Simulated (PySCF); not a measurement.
# C9H7N at 2 levels of theory: results, times and hardware

C9H7N (SMILES C=Cc1ccc(C#N)cc1) has 17 atoms, and is taken here as neutral and with spin multiplicity 1. A TDDFT calculation at the B3LYP/def2-SVPD level (256 basis functions) finished in 1.8 min in PySCF, on 1 thread of an Intel Xeon at 2.5 GHz. Every run below took under five minutes.

Neighbour distances: C–N 1.16 Å, C–C 1.34 to 1.47 Å, C–H 1.09 to 1.10 Å. TDDFT calculation with polarisability, run with PySCF 2.14.0 (with in-house routines). Settings: def2-SVPD (256 functions); density fitting; continuum solvent, dichloromethane. B3LYP (6 singlets) took 1.8 min on 1 thread of an Intel Xeon at 2.5 GHz. Result: lowest singlet excitation 4.37 eV, HOMO–LUMO gap 4.63 eV.

Another geometry was used too. Neighbour distances: C–N 1.15 Å, C–C 1.33 to 1.46 Å, C–H 1.08 to 1.09 Å. Single point, run with PySCF 2.14.0 (with in-house routines). Settings: pcseg-1 (175 functions); density fitting; continuum solvent, chloroform. OPBE took 13 s on 1 thread of an Arm Neoverse V1. Result: energy −401.62573 hartree, HOMO–LUMO gap 3.41 eV, dipole 6.03 D.

Each time is the wall time of a single run on a shared host, where other jobs can slow it. The results hold for the settings shown, and need not be converged.
